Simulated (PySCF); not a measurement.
How long does PBE0 take for C5H10O3Si?

C5H10O3Si (SMILES C=CC[Si]1(O)OCCO1) has 19 atoms, and is taken here as neutral and with spin multiplicity 1. An NMR calculation at the PBE0/pcSseg-1 level (210 basis functions) finished in 39 s in PySCF, on 1 thread of an Arm Neoverse V2. Every run below took under a minute.

Neighbour distances include: Si–O 1.65 to 1.68 Å, Si–C 1.86 Å, C–O 1.41 Å, C–C 1.34 to 1.54 Å. NMR calculations, run with PySCF 2.14.0 (with in-house routines). Settings: pcSseg-1 (210 functions); density fitting. Each one ran with 1 thread of an Arm Neoverse V2.

Method  Mean C shielding (ppm)  Mean H shielding (ppm)  HOMO–LUMO gap (eV)  Wall time  Notes
KT3     102.9                   27.68                   5.31                49 s
PBE0    100.6                   27.35                   7.42                39 s       continuum solvent, dichloromethane

No cost ratio is given, since the runs differ in settings.

Times are wall-clock times, each measured once on a shared host, where other jobs can slow it. Results belong to these settings; their convergence is not shown here.
